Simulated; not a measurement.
# What HF and r²SCAN cost for C3H10GaN

C3H10GaN (SMILES [CH3][GaH][CH](C)N) has 15 atoms, and is taken here as neutral and with spin multiplicity 1. A run at the r²SCAN-D4/def2-SVP level (138 basis functions) needed 11 s, on 2 threads of an Intel Xeon at 2.5 GHz (Skylake/Cascade Lake). Every run below took under a minute.

Neighbour distances include: Ga–C 2.06 to 2.12 Å, C–N 1.46 Å, C–C 1.53 Å, Ga–H 1.63 Å. Single points, run with an electronic-structure code. Each one ran with 2 threads of an Intel Xeon at 2.5 GHz (Skylake/Cascade Lake).
- r²SCAN-D4 (def2-SVP, 138 functions; no search from other starts): 11 s; energy −2099.41942 hartree, HOMO–LUMO gap 2.86 eV
- HF (STO-3G, 48 functions): 12 s; energy −2072.60650 hartree

No cost ratio is given, since the runs differ in settings. A busy host probably lengthened the run of HF/STO-3G.

The r²SCAN-D4/def2-SVP run was launched with `dft run input.yaml --threads 2 --pin off --max-ram 5220MiB --events-out events.jsonl --progress --plain --runs-dir runs`.

Times are wall-clock times, each measured once on a host shared with other jobs, which makes it rough. The program was a development build of December 2026, and later builds may differ in speed. Unless noted, its times include a search for a lower state from other starts. The results hold for the settings shown, and need not be converged.
